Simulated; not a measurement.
# Timings for C3H6OSeSi: HF and r²SCAN

C3H6OSeSi (SMILES C#CC[Se][SiH2]O) has 12 atoms, and is taken here as neutral and with spin multiplicity 1. A run at the r²SCAN-D4/def2-SVP level (136 basis functions) finished in 1.8 s, on 4 threads of an Arm Neoverse V1.

Neighbour distances include: Si–Se 2.29 Å, C–Se 2.00 Å, Si–O 1.62 Å, C–C 1.20 to 1.43 Å. Single points, run with an electronic-structure code. Each run used 4 threads of an Arm Neoverse V1.

| Method | Basis | Energy (hartree) | Wall time | Notes |
| --- | --- | --- | --- | --- |
| r²SCAN-D4 | def2-SVP (136 functions) | −2883.51124 | 1.8 s | no search from other starts |
| HF | STO-3G (53 functions) | −2848.65697 | 0.22 s |  |

No cost ratio is given, since the runs differ in settings.

The r²SCAN-D4/def2-SVP run was launched with `dft run input.yaml --threads 4 --pin off --max-ram 7830MiB --events-out events.jsonl --progress --plain --runs-dir runs`.

Each time is the wall time of a single run on a host shared with other jobs, which makes it rough. The program was a development build of December 2026, and later builds may differ in speed. Unless noted, its times include a search for a lower state from other starts. The results hold for the settings shown, and need not be converged.
